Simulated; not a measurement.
# How long does r²SCAN take for Sr2Mg?

The system is a crystal of composition Sr2Mg. A relaxation of cell and atoms at the r²SCAN level (3 atoms, 14×14×14 k mesh) needed 2.5 min, on 1 thread of an Intel Xeon 6975P-C (Granite Rapids). Every run below took under five minutes.

Starting cell: 3 atoms, space group I4/mmm, edges of 7.842 Å, angles of 148.7°, 148.7° and 44.9°, 43.36 Å³ per atom. Relaxations of cell and atoms, run with an electronic-structure code. Settings: no spin polarisation.

| Method | Basis | k mesh | Relaxed volume (Å³/atom) | Gap (eV) | Wall time | Hardware |
| --- | --- | --- | --- | --- | --- | --- |
| PBE | PAW, 420 eV | 16×16×16 | 42.73 | none | 3.3 min | 1 thread, Arm Neoverse V2 |
| r²SCAN | PAW, 500 eV | 14×14×14 | 43.55 | none | 2.5 min | 1 thread, Intel Xeon 6975P-C (Granite Rapids) |

No cost ratio is given, since the runs differ in hardware and settings.

The r²SCAN run was launched with `dft run input.yaml --threads 1 --pin off --max-ram 2560MiB --backend cpu --events-out ev --progress --plain --runs-dir out`.

Times are wall-clock times, each measured once on a host shared with other jobs, which makes it rough. The program was a development build of December 2026, and later builds may differ in speed. The results hold for the settings shown, and need not be converged.
